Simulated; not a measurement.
# C4H2N2O at 3 levels of theory: results, times and hardware

C4H2N2O (SMILES N#CC1(C#N)CO1) has 9 atoms, and is taken here as neutral and with spin multiplicity 1. A run at the CCSD(T)/def2-SVP level (108 basis functions) took 9.3 s, on 2 threads of an Intel Xeon Platinum 8488C (Sapphire Rapids).

Neighbour distances: C–O 1.42 to 1.43 Å, C–N 1.17 Å, C–C 1.46 to 1.50 Å, C–H 1.11 Å. Single points, run with an electronic-structure code. Hardware for each run: 2 threads of an Intel Xeon Platinum 8488C (Sapphire Rapids).
- MP2 (def2-TZVPP, 245 functions; 7 frozen orbitals): 6.0 s; energy −337.65444 hartree, correlation energy −1.22725 hartree
- CCSD(T) (def2-SVP, 108 functions; 7 frozen orbitals): 9.3 s; energy −337.10255 hartree, correlation energy −1.06932 hartree

No ratio is drawn from the two times, since the runs differ in settings.

Another geometry was used too. Neighbour distances: C–O 1.39 to 1.40 Å, C–N 1.14 Å, C–C 1.44 to 1.48 Å, C–H 1.09 Å. Single point, computed with an electronic-structure code. Settings: def2-SVP (108 functions); no search from other starts. r²SCAN-D4 took 1.2 s on 2 threads of an Intel Xeon Platinum 8488C (Sapphire Rapids). Result: energy −337.80254 hartree, HOMO–LUMO gap 6.16 eV.

The CCSD(T)/def2-SVP run was launched with `dft run input.yaml --threads 2 --pin off --max-ram 5220MiB --events-out events.jsonl --progress --plain --runs-dir runs`.

Each time is the wall time of a single run on a host shared with other jobs, which makes it rough. The program was a development build of December 2026, and later builds may differ in speed. Unless noted, its times include a search for a lower state from other starts. Results belong to these settings; their convergence is not shown here.
